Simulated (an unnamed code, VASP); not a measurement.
# RbCaCl3: PBEsol and r²SCAN

The system is a crystal of composition RbCaCl3. A relaxation of cell and atoms at the r²SCAN+rVV10 level (10 atoms, 4×4×4 k mesh) finished in 53 s in the unnamed code, on 4 threads of an Arm Neoverse V1.

Starting cell: 10 atoms, space group R3c, edges of 7.422 Å, angles of 60.9°, 29.50 Å³ per atom. Relaxation of cell and atoms, run with the unnamed code. Settings: plane waves to 500 eV with PAW; a 4×4×4 k mesh; no spin polarisation. r²SCAN+rVV10 took 53 s on 4 threads of an Arm Neoverse V1. Result: relaxed volume 29.67 Å³/atom, gap 5.97 eV.

The cell is the same as at the start above. Single point with forces and stress, run with VASP 6.6.1. Settings: plane waves to 500 eV with PAW (Ca_sv, Cl, Rb_sv); a 4×4×4 k mesh; no spin polarisation; PBEsol. Result: gap 5.23 eV, pressure 0.1 GPa, largest force 0.006 eV/Å.

The r²SCAN+rVV10 run was launched with `dft run input.yaml --threads 4 --pin off --max-ram 4608MiB --backend cpu --events-out ev --progress --plain --runs-dir out`.

Times are wall-clock times, each measured once on a shared host, where other jobs can slow it. The times of the unnamed code are those of a development build of December 2026. Gaps are read on the k mesh, which can miss the band edges. Results belong to these settings; their convergence is not shown here.
